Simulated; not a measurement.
# What PBE and PBE0 cost for Li2Al4

Li2Al4 has 6 atoms, and is taken here with a charge of −1 and with spin multiplicity 2. A run at the PBE0-D4/def2-TZVPD level (206 basis functions) finished in 14 s, on 4 threads of an AMD EPYC 7R43 (Zen 3), building on an earlier run.

Neighbour distances: Al–Al 2.56 to 2.67 Å, Li–Al 2.65 to 2.90 Å. Single points, run with an electronic-structure code. Settings: def2-TZVPD (206 functions); unrestricted; no search from other starts; started from an earlier run. Each one ran with 4 threads of an AMD EPYC 7R43 (Zen 3).

| Method | Energy (hartree) | Wall time | Notes |
| --- | --- | --- | --- |
| PBE-D4 | −984.26826 | 7.0 s | also forces |
| r²SCAN-D4 | −984.71363 | 30 s |  |
| HF | −982.56062 | 12 s |  |
| PBE0-D4 | −984.34632 | 14 s |  |
| r²SCANh-D4 | −984.70208 | 36 s |  |
| ωB97M-V | −984.71676 | 58 s |  |

No ratio to PBE-D4 is drawn for the higher levels, since the runs differ in settings. The highest filled level lies above zero in at least one run, where the extra charge is then held only by the finite basis. ⟨S²⟩ of the unrestricted determinant reaches 2.09, against 0.75 for a pure spin state.

The PBE0-D4 run was launched with `dft run in.yaml --threads 4 --pin off --events-out ev --progress --plain --max-ram 4787MiB`.

Times are wall-clock times, each measured once on a shared host, where other jobs can slow it. The program was a development build of December 2026, and later builds may differ in speed. Results belong to these settings; their convergence is not shown here.
